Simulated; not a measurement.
# BSiHOF2 at 2 levels of theory: results, times and hardware

BSiHOF2 (SMILES O=[Si](F)BF) has 6 atoms, and is taken here as neutral and with spin multiplicity 1. A run at the r²SCAN-D4/def2-SVP level (79 basis functions) needed 0.91 s, on 1 thread of an Intel Xeon 6975P-C (Granite Rapids). Every run below took under ten seconds.

Neighbour distances include: Si–F 1.61 Å, Si–O 1.50 Å, B–Si 1.96 Å, B–F 1.31 Å. Single points, computed with an electronic-structure code. Each one ran with 1 thread of an Intel Xeon 6975P-C (Granite Rapids).

| Method | Basis | Energy (hartree) | HOMO–LUMO gap (eV) | Wall time | Notes |
| --- | --- | --- | --- | --- | --- |
| r²SCAN-D4 | def2-SVP (79 functions) | −589.44640 | 3.12 | 0.91 s | no search from other starts |
| HF | STO-3G (30 functions) | −580.46139 | – | 0.12 s |  |

No cost ratio is given, since the runs differ in settings.

The r²SCAN-D4/def2-SVP run was launched with `dft run input.yaml --threads 1 --pin off --max-ram 2610MiB --events-out events.jsonl --progress --plain --runs-dir runs`.

Times are wall-clock times, each measured once on a shared host, where other jobs can slow it. The times of the program are those of a development build of December 2026. Unless noted, its times include a search for a lower state from other starts. The results hold for the settings shown, and need not be converged.
